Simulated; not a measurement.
# C25H27N3Si2 at 2 levels of theory: results, times and hardware

C25H27N3Si2 has 57 atoms, and is taken here with a charge of +1 and with spin multiplicity 2. A run at the PBE0-D4/def2-TZVP level (1104 basis functions) needed 19 s, on one NVIDIA H100 GPU and 2 threads of an AMD EPYC 7R13 (Zen 3). Every run below took under a minute.

Neighbour distances: Si–C 1.85 to 1.88 Å, C–N 1.32 to 1.35 Å, C–C 1.23 to 1.48 Å, C–H 1.09 to 1.10 Å. Single points, run with an electronic-structure code. Settings: def2-TZVP (1104 functions); unrestricted; no search from other starts; density fitting. Each one ran with one NVIDIA H100 GPU and 2 threads of an AMD EPYC 7R13 (Zen 3).

| Method | Energy (hartree) | Wall time | Notes |
| --- | --- | --- | --- |
| PBE-D4 | −1710.63767 | 13 s | started from an earlier run |
| PBE0-D4 | −1710.76757 | 19 s |  |

No cost ratio is given, since the runs differ in settings.

The PBE0-D4 run was launched with `dft run in.yaml --threads 2 --pin off --events-out ev --progress --plain --max-ram 32768MiB --backend cuda --devices 0, --max-vram 18GiB`.

Each time is the wall time of a single run on a shared host, where other jobs can slow it. Other jobs may have used the GPU too. The program was a development build of December 2026, and later builds may differ in speed. The results hold for the settings shown, and need not be converged.
